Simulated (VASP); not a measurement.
# LaFeAsO: results and run times by method

The system is a crystal of composition LaFeAsO. A relaxation of cell and atoms at the r²SCAN level (8 atoms, 6×6×2 k mesh) needed 4.6 h in VASP, with 1 MPI rank on an Intel Xeon (Emerald Rapids).

Starting cell: 8 atoms, space group P4/nmm, edges of 4.049, 4.049 and 8.770 Å, angles of 90°, 17.97 Å³ per atom. Relaxations of cell and atoms, computed with VASP 6.6.1. Settings: a 6×6×2 k mesh.
- PBEsol (plane waves to 600 eV with PAW (As, Fe, La, O); no spin polarisation): 24 min with 1 MPI rank on an Intel Xeon Platinum 8375C (Ice Lake); relaxed volume 16.69 Å³/atom, no gap
- r²SCAN (plane waves to 660 eV with PAW (As, Fe, La, O); spin-polarised; also populations): 4.6 h with 1 MPI rank on an Intel Xeon (Emerald Rapids); relaxed volume 17.17 Å³/atom, no gap

No ratio is drawn from the two times, since the runs differ in hardware and settings. The time of r²SCAN includes a first relaxation with PBE, which took 71 min.

Each step of the r²SCAN run was launched with `mpirun -np 1 vasp_std > vasp.out`.

Times are wall-clock times, each measured once on a host shared with other jobs, which makes it rough. Some runs may not have reached the lowest state. Results belong to these settings; their convergence is not shown here.
